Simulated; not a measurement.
# The cost of calculations on CH3FMg

CH3FMg has 6 atoms, and is taken here with a charge of +1 and with spin multiplicity 2. A run at the CCSD(T)/def2-TZVPP level (136 basis functions) finished in 16 s, on 4 threads of an Arm Neoverse V1.

Neighbour distances: Mg–F 1.76 Å, Mg–C 2.07 Å, C–H 1.09 Å. Single points, computed with an electronic-structure code. Settings: unrestricted. Hardware for each run: 4 threads of an Arm Neoverse V1.

| Method | Basis | Energy (hartree) | Correlation energy (hartree) | Wall time | Notes |
| --- | --- | --- | --- | --- | --- |
| PBE-D4 | def2-TZVPP (136 functions) | −339.31355 | – | 3.7 s |  |
| r²SCAN-D4 | def2-TZVPP (136 functions) | −339.50049 | – | 6.5 s |  |
| B3LYP-D4 | def2-TZVPP (136 functions) | −339.61580 | – | 4.5 s |  |
| PBE0-D4 | def2-TZVPP (136 functions) | −339.33467 | – | 1.9 s |  |
| ωB97M-V | def2-TZVPP (136 functions) | −339.51941 | – | 4.9 s |  |
| B2PLYP | def2-TZVPP (136 functions) | −339.43195 | – | 3.2 s | 3 frozen orbitals |
| MP2 | def2-QZVPP (267 functions) | −339.14570 | −0.67073 | 7.0 s | 3 frozen orbitals |
| CCSD(T) | def2-TZVPP (136 functions) | −339.09058 | −0.63390 | 16 s | 3 frozen orbitals |

No ratio to PBE-D4/def2-TZVPP is drawn for the higher levels, because of different settings or searches for a lower state.

The CCSD(T)/def2-TZVPP run was launched with `dft run in.yaml --threads 4 --pin off --events-out ev --progress --plain --max-ram 10444MiB`.

Each time is the wall time of a single run on a host shared with other jobs, which makes it rough. The times of the program are those of a development build of December 2026. Unless noted, its times include a search for a lower state from other starts. The results hold for the settings shown, and need not be converged.
